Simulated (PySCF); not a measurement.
# The cost of calculations on C7H10F2

C7H10F2 (SMILES FC(F)C1CC2CC1C2) has 19 atoms, and is taken here as neutral and with spin multiplicity 1. A run at the PBE0/def2-SVP level (176 basis functions) took 11 s in PySCF, on 1 thread of an Arm Neoverse V1. Every run below took under a minute.

Neighbour distances: C–F 1.35 to 1.36 Å, C–C 1.52 to 1.55 Å, C–H 1.09 to 1.10 Å. NMR calculation, computed with PySCF 2.14.0 (with in-house routines). Settings: 6-31G* (146 functions); density fitting. B97-2 took 18 s on 1 thread of an Arm Neoverse V1. Result: mean C shielding 147.3 ppm, mean H shielding 30.17 ppm, HOMO–LUMO gap 11.05 eV.

The geometry is the same as above. Single point, computed with PySCF 2.14.0 (with in-house routines). Settings: def2-SVP (176 functions); density fitting. PBE0 took 11 s on 1 thread of an Arm Neoverse V1. Result: energy −471.56111 hartree, HOMO–LUMO gap 10.59 eV, dipole 2.11 D.

Each time is the wall time of a single run on a host shared with other jobs, which makes it rough. Results belong to these settings; their convergence is not shown here.
